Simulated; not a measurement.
# The cost of calculations on C3H8BN

C3H8BN (SMILES CC1(C)BN1) has 13 atoms, and is taken here as neutral and with spin multiplicity 1. A run at the CCSD(T)/def2-TZVPP level (267 basis functions) took 87 s, on 4 threads of an Intel Xeon Platinum 8488C (Sapphire Rapids). Every run below took under five minutes.

Neighbour distances include: C–N 1.47 Å, C–C 1.51 Å, B–N 1.34 Å, B–C 1.57 Å. Single points, computed with an electronic-structure code. Hardware for each run: 4 threads of an Intel Xeon Platinum 8488C (Sapphire Rapids).

| Method | Basis | Energy (hartree) | Correlation energy (hartree) | HOMO–LUMO gap (eV) | Dipole (D) | Wall time | Notes |
| --- | --- | --- | --- | --- | --- | --- | --- |
| PBE-D4 | def2-TZVPP (267 functions) | −198.51890 | – | 5.26 | 1.06 | 1.7 s | also forces |
| r²SCAN-D4 | def2-TZVPP (267 functions) | −198.66416 | – | 5.83 | 1.00 | 2.6 s | also forces |
| B3LYP-D4 | def2-TZVPP (267 functions) | −198.81256 | – | 7.04 | 0.96 | 3.7 s | also forces |
| PBE0-D4 | def2-TZVPP (267 functions) | −198.54748 | – | 7.47 | – | 2.1 s |  |
| ωB97X-V | def2-TZVPP (267 functions) | −198.73128 | – | 11.93 | – | 4.4 s |  |
| B2PLYP | def2-TZVPP (267 functions) | −198.60113 | – | – | – | 4.4 s | 5 frozen orbitals |
| MP2 | def2-QZVPP (525 functions) | −198.32842 | −0.87931 | – | – | 21 s | 5 frozen orbitals |
| CCSD(T) | def2-TZVPP (267 functions) | −198.34426 | −0.90462 | – | – | 87 s | 5 frozen orbitals |

With matching settings and hardware, r²SCAN-D4/def2-TZVPP took about 1.6 times as long as PBE-D4/def2-TZVPP, and B3LYP-D4/def2-TZVPP about 2.2 times. No ratio to PBE-D4/def2-TZVPP is drawn for the other higher levels, since the runs differ in settings.

The CCSD(T)/def2-TZVPP run was launched with `dft run in.yaml --threads 4 --pin off --events-out ev --progress --plain --max-ram 10444MiB`.

Each time is the wall time of a single run on a shared host, where other jobs can slow it. The times of the program are those of a development build of December 2026. Unless noted, its times include a search for a lower state from other starts. Results belong to these settings; their convergence is not shown here.
